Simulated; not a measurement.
CH6AlFSi: results and run times by method

CH6AlFSi has 10 atoms, and is taken here as neutral and with spin multiplicity 1. A run at the r²SCAN-D4/def2-SVP level (94 basis functions) needed 2.0 s, on 2 threads of an Arm Neoverse V1.

Neighbour distances include: Al–F 1.69 Å, Si–C 1.80 Å, Al–C 2.22 Å, Si–H 1.46 Å. Single points, run with an electronic-structure code. Each one ran with 2 threads of an Arm Neoverse V1.

Method     Basis                    Energy (hartree)  Wall time  Notes
r²SCAN-D4  def2-SVP (94 functions)  −673.09094        2.0 s      no search from other starts
HF         STO-3G (34 functions)    −663.48985        0.14 s

No ratio is drawn from the two times, since the runs differ in settings.

The r²SCAN-D4/def2-SVP run was launched with:
    dft run input.yaml --threads 2 --pin off --max-ram 4350MiB --events-out events.jsonl --progress --plain --runs-dir runs

Times are wall-clock times, each measured once on a shared host, where other jobs can slow it. The program was a development build of December 2026, and later builds may differ in speed. Unless noted, its times include a search for a lower state from other starts. The results hold for the settings shown, and need not be converged.
